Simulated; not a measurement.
# C3H4BLi: results and run times by method

C3H4BLi has 9 atoms, and is taken here as neutral and with spin multiplicity 1. A run at the CCSD(T)/def2-TZVP level (162 basis functions) took 72 s, on 2 threads of an AMD EPYC (Zen 3).

Neighbour distances include: C–C 1.42 to 1.43 Å, B–C 1.56 to 1.75 Å, Li–C 2.02 to 2.23 Å, Li–B 2.29 Å. Single points, run with an electronic-structure code. Each run used 2 threads of an AMD EPYC (Zen 3).
- r²SCAN-D4 (def2-SVP, 85 functions; no search from other starts): 4.8 s; energy −148.84136 hartree
- HF (STO-3G, 29 functions): 0.86 s; energy −146.18231 hartree

No cost ratio is given, since the runs differ in settings.

Another geometry was used too. Neighbour distances include: C–C 1.44 Å, B–C 1.55 to 1.72 Å, Li–C 1.99 to 2.15 Å, Li–B 2.25 Å. Single point, run with an electronic-structure code. Settings: def2-TZVP (162 functions). CCSD(T) (4 frozen orbitals) took 72 s on 2 threads of an AMD EPYC (Zen 3). Result: energy −148.73226 hartree, correlation energy −0.68799 hartree.

The CCSD(T)/def2-TZVP run was launched with `dft run input.yaml --threads 2 --pin off --max-ram 4350MiB --events-out events.jsonl --progress --plain --runs-dir runs`.

Times are wall-clock times, each measured once on a host shared with other jobs, which makes it rough. The times of the program are those of a development build of December 2026. Unless noted, its times include a search for a lower state from other starts. The results hold for the settings shown, and need not be converged.
